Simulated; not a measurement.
# How long does r²SCAN take for CdPbS2?

The system is a crystal of composition CdPbS2. A relaxation of the atoms at the r²SCAN level (4 atoms, 6×6×4 k mesh) needed 54 s, on 2 threads of an Arm Neoverse N1, building on an earlier run. Every run below took under five minutes.

Starting cell: 4 atoms, space group P-3m1, edges of 3.702, 3.702 and 6.916 Å, angles of 90°, 90° and 60°, 20.52 Å³ per atom. Relaxation of the atoms, computed with an electronic-structure code. Further output: DOS, Bader charges, populations and fields on a grid. Settings: plane waves to 500 eV with PAW; a 6×6×4 k mesh; no spin polarisation; started from an earlier run. r²SCAN took 54 s on 2 threads of an Arm Neoverse N1. Result: gap 0.24 eV.

Starting cell: 8 atoms, edges of 6.504, 3.854 and 6.675 Å, angles of 90°, 20.91 Å³ per atom. Relaxation of cell and atoms, run with an electronic-structure code. Settings: plane waves to 420 eV with PAW; a 4×4×4 k mesh; no spin polarisation. PBE took 2.1 min on 1 thread of an Arm Neoverse V2. Result: relaxed volume 24.11 Å³/atom, gap 0.80 eV.

The r²SCAN run was launched with `dft run input.yaml --threads 2 --pin off --max-ram 3584MiB --backend cpu --events-out ev --progress --plain --runs-dir out`.

Each time is the wall time of a single run on a shared host, where other jobs can slow it. The times of the program are those of a development build of December 2026. Gaps are read on the k mesh, which can miss the band edges. Results belong to these settings; their convergence is not shown here.
